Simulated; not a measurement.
The cost of calculations on CH7CuSi2

CH7CuSi2 (SMILES [SiH3]C[SiH+][CuH-]) has 11 atoms, and is taken here as neutral and with spin multiplicity 1. A run at the r²SCAN-D4/def2-SVP level (116 basis functions) needed 3.6 s, on 2 threads of an Arm Neoverse V1. Every run below took under ten seconds.

Neighbour distances include: Cu–Si 2.26 Å, Si–C 1.91 to 1.92 Å, Cu–H 1.55 Å, Si–H 1.46 to 1.50 Å. Single points, run with an electronic-structure code. Each run used 2 threads of an Arm Neoverse V1.

Method     Basis                     Energy (hartree)  Wall time  Notes
r²SCAN-D4  def2-SVP (116 functions)  −2261.22039       3.6 s      no search from other starts
HF         STO-3G (48 functions)     −2232.97077       2.3 s

No ratio is drawn from the two times, since the runs differ in settings.

The r²SCAN-D4/def2-SVP run was launched with:
    dft run input.yaml --threads 2 --pin off --max-ram 4350MiB --events-out events.jsonl --progress --plain --runs-dir runs

Times are wall-clock times, each measured once on a shared host, where other jobs can slow it. The program was a development build of December 2026, and later builds may differ in speed. Unless noted, its times include a search for a lower state from other starts. The results hold for the settings shown, and need not be converged.
